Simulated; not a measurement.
# How long does CCSD(T) take for C4H2F2Hf?

C4H2F2Hf has 9 atoms, and is taken here as neutral and with spin multiplicity 3, which need not be its ground state. A run at the CCSD(T)/def2-SVP level (126 basis functions) took 4.3 min, on 2 threads of an Arm Neoverse V2.

Neighbour distances: Hf–F 1.92 Å, Hf–C 2.20 Å, C–C 1.26 to 1.67 Å, C–H 1.08 Å. Single points, computed with an electronic-structure code. Settings: unrestricted; core potential. Each one ran with 2 threads of an Arm Neoverse V2.
- MP2 (def2-TZVPP, 270 functions; 6 frozen orbitals): 38 s; energy −400.48422 hartree, correlation energy −1.37575 hartree
- CCSD(T) (def2-SVP, 126 functions; 6 frozen orbitals): 4.3 min; energy −399.80175 hartree, correlation energy −1.13706 hartree

No ratio is drawn from the two times, since the runs differ in settings. ⟨S²⟩ of the unrestricted determinant reaches 2.35, against 2.00 for a pure spin state.

The CCSD(T)/def2-SVP run was launched with `dft run input.yaml --threads 2 --pin off --max-ram 6090MiB --events-out events.jsonl --progress --plain --runs-dir runs`.

Times are wall-clock times, each measured once on a host shared with other jobs, which makes it rough. The times of the program are those of a development build of December 2026. Unless noted, its times include a search for a lower state from other starts. The results hold for the settings shown, and need not be converged.
